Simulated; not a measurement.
# The cost of calculations on C2H9NSi

C2H9NSi (SMILES CC(N)[SiH3]) has 13 atoms, and is taken here as neutral and with spin multiplicity 1. A run at the CCSD(T)/def2-TZVPP level (261 basis functions) finished in 1.8 min, on 4 threads of an Arm Neoverse V2. Every run below took under five minutes.

Neighbour distances include: Si–C 1.90 Å, C–N 1.47 Å, C–C 1.52 Å, Si–H 1.49 Å. Single points, run with an electronic-structure code. Each one ran with 4 threads of an Arm Neoverse V2.

| Method | Basis | Energy (hartree) | Correlation energy (hartree) | HOMO–LUMO gap (eV) | Dipole (D) | Wall time | Notes |
| --- | --- | --- | --- | --- | --- | --- | --- |
| LDA | def2-TZVPP (261 functions) | −423.51897 | – | 4.84 | – | 1.1 s |  |
| BLYP-D4 | def2-TZVPP (261 functions) | −425.86132 | – | 4.92 | – | 1.6 s |  |
| B97M-V | def2-TZVPP (261 functions) | −425.83900 | – | 5.51 | – | 7.0 s |  |
| r²SCAN-D4 | def2-TZVPP (261 functions) | −425.81164 | – | 5.70 | 0.20 | 3.8 s | also forces |
| HSE06-D4 | def2-TZVPP (261 functions) | −425.62439 | – | 6.33 | – | 2.5 s |  |
| PBE0-D4 | def2-TZVPP (261 functions) | −425.64004 | – | 7.10 | – | 2.3 s |  |
| r²SCAN0-D4 | def2-TZVPP (261 functions) | −425.79621 | – | 7.59 | – | 3.8 s |  |
| B2PLYP | def2-TZVPP (261 functions) | −425.67397 | – | – | – | 4.3 s | 8 frozen orbitals |
| MP2 | def2-QZVPP (511 functions) | −425.17208 | −0.75002 | – | – | 27 s | 8 frozen orbitals |
| RPA@PBE | def2-TZVPP (261 functions) | −425.57603 | −1.21695 | – | – | 5.0 s | 8 frozen orbitals |
| CCSD(T) | def2-TZVPP (261 functions) | −425.18983 | −0.78358 | – | – | 1.8 min | 8 frozen orbitals |

On like hardware and at like settings, B2PLYP/def2-TZVPP took about 4.1 times as long as LDA/def2-TZVPP, RPA@PBE/def2-TZVPP about 4.7 times and CCSD(T)/def2-TZVPP about 100 times. No ratio to LDA/def2-TZVPP is drawn for r²SCAN-D4/def2-TZVPP or MP2/def2-QZVPP, since the runs differ in settings.

The CCSD(T)/def2-TZVPP run was launched with `dft run in.yaml --threads 4 --pin off --events-out ev --progress --plain --max-ram 10444MiB`.

Each time is the wall time of a single run on a shared host, where other jobs can slow it. The times of the program are those of a development build of December 2026. Unless noted, its times include a search for a lower state from other starts. Results belong to these settings; their convergence is not shown here.
